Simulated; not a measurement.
# The cost of calculations on InH3OCl

InH3OCl (SMILES [OH2+][InH][Cl]) has 6 atoms, and is taken here with a charge of +1 and with spin multiplicity 1. A run at the CCSD(T)/def2-TZVPP level (165 basis functions) took 44 s, on 2 threads of an Arm Neoverse V2. Every run below took under a minute.

Neighbour distances: In–Cl 2.24 Å, In–O 2.24 Å, In–H 1.66 Å, O–H 0.97 Å. Single points, computed with an electronic-structure code. Settings: def2-TZVPP (165 functions); core potential. Each run used 2 threads of an Arm Neoverse V2.

| Method | Energy (hartree) | Correlation energy (hartree) | HOMO–LUMO gap (eV) | Wall time | Notes |
| --- | --- | --- | --- | --- | --- |
| PBE-D4 | −726.94255 | – | – | 1.8 s |  |
| r²SCAN-D4 | −727.21401 | – | – | 3.8 s |  |
| B3LYP-D4 | −727.29885 | – | – | 2.5 s |  |
| PBE0-D4 | −726.98001 | – | 7.35 | 2.5 s |  |
| ωB97M-V | −727.10684 | – | – | 8.0 s |  |
| CCSD(T) | −725.94790 | −0.75161 | – | 44 s | 10 frozen orbitals |

On like hardware and at like settings, r²SCAN-D4 took about 2.1 times as long as PBE-D4, ωB97M-V about 4.5 times and CCSD(T) about 24 times.

The CCSD(T) run was launched with `dft run in.yaml --threads 2 --pin off --events-out ev --progress --plain --max-ram 4352MiB`.

Times are wall-clock times, each measured once on a host shared with other jobs, which makes it rough. The times of the program are those of a development build of December 2026. Unless noted, its times include a search for a lower state from other starts. The results hold for the settings shown, and need not be converged.
